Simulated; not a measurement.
# C4H2Cl2F2 at 3 levels of theory: results, times and hardware

C4H2Cl2F2 (SMILES FC1(F)C2C1C2(Cl)Cl) has 10 atoms, and is taken here as neutral and with spin multiplicity 1. A run at the CCSD(T)/def2-SVP level (130 basis functions) needed 30 s, on 2 threads of an Intel Xeon at 2.7 GHz. Every run below took under a minute.

Neighbour distances: C–Cl 1.78 to 1.79 Å, C–F 1.35 Å, C–C 1.48 to 1.58 Å, C–H 1.10 Å. Single points, computed with an electronic-structure code. Each run used 2 threads of an Intel Xeon at 2.7 GHz.
- MP2 (def2-TZVPP, 298 functions; 16 frozen orbitals): 13 s; energy −1272.07945 hartree, correlation energy −1.51037 hartree
- CCSD(T) (def2-SVP, 130 functions; 16 frozen orbitals): 30 s; energy −1271.07433 hartree, correlation energy −1.24303 hartree

No ratio is drawn from the two times, since the runs differ in settings.

Another geometry was used too. Neighbour distances: C–Cl 1.75 to 1.76 Å, C–F 1.34 Å, C–C 1.48 to 1.54 Å, C–H 1.07 Å. Single point, run with an electronic-structure code. Settings: def2-SVP (130 functions); no search from other starts. r²SCAN-D4 took 3.9 s on 2 threads of an Intel Xeon at 2.7 GHz. Result: energy −1272.83944 hartree.

The CCSD(T)/def2-SVP run was launched with `dft run input.yaml --threads 2 --pin off --max-ram 4350MiB --events-out events.jsonl --progress --plain --runs-dir runs`.

Times are wall-clock times, each measured once on a host shared with other jobs, which makes it rough. The times of the program are those of a development build of December 2026. Unless noted, its times include a search for a lower state from other starts. The results hold for the settings shown, and need not be converged.
